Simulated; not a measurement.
# C4H4Cl2F2: results and run times by method

C4H4Cl2F2 (SMILES FC=C(CF)C(Cl)Cl) has 12 atoms, and is taken here as neutral and with spin multiplicity 1. A run at the r²SCAN-D4/def2-SVP level (140 basis functions) finished in 1.4 s, on 4 threads of an Arm Neoverse V2. Every run below took under ten seconds.

Neighbour distances: C–Cl 1.79 Å, C–F 1.34 to 1.37 Å, C–C 1.33 to 1.50 Å, C–H 1.08 to 1.10 Å. Single points, computed with an electronic-structure code. Each run used 4 threads of an Arm Neoverse V2.
- r²SCAN-D4 (def2-SVP, 140 functions; no search from other starts): 1.4 s; energy −1274.08926 hartree
- HF (STO-3G, 52 functions): 0.18 s; energy −1257.13446 hartree

No cost ratio is given, since the runs differ in settings.

The r²SCAN-D4/def2-SVP run was launched with `dft run input.yaml --threads 4 --pin off --max-ram 7830MiB --events-out events.jsonl --progress --plain --runs-dir runs`.

Times are wall-clock times, each measured once on a host shared with other jobs, which makes it rough. The program was a development build of December 2026, and later builds may differ in speed. Unless noted, its times include a search for a lower state from other starts. The results hold for the settings shown, and need not be converged.
